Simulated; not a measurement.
# C3HF3N2S: results and run times by method

C3HF3N2S (SMILES FC(F)(F)c1csnn1) has 10 atoms, and is taken here as neutral and with spin multiplicity 1. A run at the r²SCAN-D4/def2-SVP level (135 basis functions) took 0.90 s, on 4 threads of an Intel Xeon 6975P-C (Granite Rapids). Every run below took under ten seconds.

Neighbour distances include: N–S 1.66 Å, C–S 1.70 Å, C–F 1.34 Å, N–N 1.25 Å. Single points, computed with an electronic-structure code. Hardware for each run: 4 threads of an Intel Xeon 6975P-C (Granite Rapids).
- r²SCAN-D4 (def2-SVP, 135 functions; no search from other starts): 0.90 s; energy −921.31615 hartree
- HF (STO-3G, 50 functions): 0.14 s; energy −907.52416 hartree

No ratio is drawn from the two times, since the runs differ in settings.

The r²SCAN-D4/def2-SVP run was launched with `dft run input.yaml --threads 4 --pin off --max-ram 7830MiB --events-out events.jsonl --progress --plain --runs-dir runs`.

Each time is the wall time of a single run on a shared host, where other jobs can slow it. The program was a development build of December 2026, and later builds may differ in speed. Unless noted, its times include a search for a lower state from other starts. Results belong to these settings; their convergence is not shown here.
